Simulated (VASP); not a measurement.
What PBE and r²SCAN cost for Nb3Sn

The system is a crystal of composition Nb3Sn. A relaxation of cell and atoms at the r²SCAN level (4 atoms, 4×4×4 k mesh) needed 5.1 min in VASP, with 1 MPI rank on an AMD EPYC 7R13 (Zen 3). Every run below took under ten minutes.

Starting cell: 4 atoms, space group Pm-3m, edges of 4.178 Å, angles of 90°, 18.23 Å³ per atom. Relaxations of cell and atoms, run with VASP 6.6.1. Settings: a 4×4×4 k mesh; no spin polarisation.

Method  Basis                      Relaxed volume (Å³/atom)  Gap (eV)  Wall time  Hardware
PBE     PAW (Nb_sv, Sn_d), 590 eV  18.91                     none      1.9 min    4 MPI ranks, Intel Xeon Platinum 8488C (Sapphire Rapids)
r²SCAN  PAW (Nb_sv, Sn_d), 600 eV  18.78                     none      5.1 min    1 MPI rank, AMD EPYC 7R13 (Zen 3)

No cost ratio is given, since the runs differ in hardware and settings. The time of r²SCAN includes a first step with PBE, which took 22 s.

Each step of the r²SCAN run was launched with:
    mpirun -np 1 vasp_std > vasp.out

Each time is the wall time of a single run on a host shared with other jobs, which makes it rough. The results hold for the settings shown, and need not be converged.
